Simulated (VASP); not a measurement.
# Ga2PN at 2 levels of theory: results, times and hardware

The system is a periodic cell of composition Ga2PN. A run at the r²SCAN level (32 atoms, 2×2×2 k mesh) finished in 56 min in VASP, with 1 MPI rank on an AMD EPYC (Zen 5).

Cell: 32 atoms, space group P1, edges of 7.075, 7.075 and 9.932 Å, angles of 90°, 15.53 Å³ per atom. Single point with forces and stress, computed with VASP 6.6.1. Settings: plane waves to 580 eV with PAW (Ga_d, N, P); a 2×2×2 k mesh; no spin polarisation. r²SCAN took 56 min with 1 MPI rank on an AMD EPYC (Zen 5). Result: no gap, pressure −0.1 GPa, largest force 0.911 eV/Å.

The forces show that the atoms are well away from equilibrium. The time of r²SCAN includes a first step with PBE, which took 20 min.

Another cell: 32 atoms, space group P1, edges of 7.062, 7.062 and 9.914 Å, angles of 90°, 15.45 Å³ per atom. Single point with forces and stress, computed with VASP 6.6.1. Settings: plane waves to 520 eV with PAW (Ga_d, N, P); a 2×2×2 k mesh; no spin polarisation. PBEsol took 32 min with 1 MPI rank on an Intel Xeon. Result: gap 0.06 eV, pressure −0.3 GPa, largest force 1.852 eV/Å.

The forces show that the atoms are well away from equilibrium.

Each step of the r²SCAN run was launched with `mpirun -np 1 vasp_std > vasp.out`.

Each time is the wall time of a single run on a shared host, where other jobs can slow it. Gaps are read on the k mesh, which can miss the band edges. The results hold for the settings shown, and need not be converged.
